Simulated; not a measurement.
How long does r²SCAN take for CH2SSiSn?

CH2SSiSn (SMILES [Si]1#[S]2=[SnH][CH]12) has 6 atoms, and is taken here as neutral and with spin multiplicity 1. A run at the r²SCAN-D4/def2-SVP level (86 basis functions) finished in 4.5 s, on 1 thread of an Intel Xeon at 2.5 GHz (Skylake/Cascade Lake).

Neighbour distances include: Sn–S 2.55 Å, Sn–C 2.28 Å, Si–S 2.25 Å, C–S 1.89 Å. Single points, computed with an electronic-structure code. Each one ran with 1 thread of an Intel Xeon at 2.5 GHz (Skylake/Cascade Lake).

Method     Basis                    Energy (hartree)  Wall time  Notes
r²SCAN-D4  def2-SVP (86 functions)  −941.00072        4.5 s      no search from other starts; core potential
HF         STO-3G (52 functions)    −6680.55817       2.8 s

No cost ratio is given, since the runs differ in settings.

The r²SCAN-D4/def2-SVP run was launched with:
    dft run input.yaml --threads 1 --pin off --max-ram 2610MiB --events-out events.jsonl --progress --plain --runs-dir runs

Each time is the wall time of a single run on a shared host, where other jobs can slow it. The times of the program are those of a development build of December 2026. Unless noted, its times include a search for a lower state from other starts. Results belong to these settings; their convergence is not shown here.
